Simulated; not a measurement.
# Timings for C2H10N2Si2: PBE, PBE0 and more

C2H10N2Si2 has 16 atoms, and is taken here as neutral and with spin multiplicity 3, which need not be its ground state. A run at the PBE0-D4/def2-TZVP level (258 basis functions) took 42 s, on 2 threads of an AMD EPYC 7R13 (Zen 3). Every run below took under a minute.

Neighbour distances include: Si–Si 2.54 Å, Si–N 1.75 Å, C–N 1.44 Å, Si–H 1.50 Å. Single points, computed with an electronic-structure code. Settings: def2-TZVP (258 functions); unrestricted; no search from other starts. Hardware for each run: 2 threads of an AMD EPYC 7R13 (Zen 3).

| Method | Energy (hartree) | Wall time | Notes |
| --- | --- | --- | --- |
| PBE-D4 | −770.18667 | 9.0 s | started from an earlier run |
| r²SCAN-D4 | −770.55829 | 20 s | started from an earlier run |
| PBE0-D4 | −770.24997 | 42 s |  |

No ratio to PBE-D4 is drawn for r²SCAN-D4 or PBE0-D4, because of different settings or a start from an earlier run.

The PBE0-D4 run was launched with `dft run in.yaml --threads 2 --pin off --events-out ev --progress --plain --max-ram 32768MiB --backend cpu`.

Each time is the wall time of a single run on a shared host, where other jobs can slow it. The times of the program are those of a development build of December 2026. The results hold for the settings shown, and need not be converged.
